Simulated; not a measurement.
# What PBE and r²SCAN cost for Ti3O5

The system is a crystal of composition Ti3O5. A relaxation of cell and atoms at the r²SCAN level (16 atoms, 10×10×4 k mesh) needed 94 s, on 8 threads of an Intel Xeon 6975P-C (Granite Rapids). Every run below took under five minutes.

Starting cell: 16 atoms, space group Cmcm, edges of 5.263, 5.263 and 10.012 Å, angles of 90°, 90° and 138°, 11.60 Å³ per atom. Relaxations of cell and atoms, run with an electronic-structure code. Settings: a 10×10×4 k mesh; no spin polarisation. Each run used 8 threads of an Intel Xeon 6975P-C (Granite Rapids).
- PBE (plane waves to 420 eV with PAW (an earlier set)): 61 s; relaxed volume 11.67 Å³/atom, no gap
- PBEsol (plane waves to 420 eV with PAW (an earlier set)): 64 s; relaxed volume 11.27 Å³/atom, no gap
- r²SCAN (plane waves to 500 eV with PAW (an earlier set)): 94 s; relaxed volume 11.43 Å³/atom, no gap

No ratio to PBE is drawn for r²SCAN, since the runs differ in settings.

The r²SCAN run was launched with `dft run input.yaml --threads 8 --pin off --max-ram 22528MiB --backend cpu --events-out ev --progress --plain --runs-dir out`.

Times are wall-clock times, each measured once on a host shared with other jobs, which makes it rough. The times of the program are those of a development build of December 2026. The results hold for the settings shown, and need not be converged.
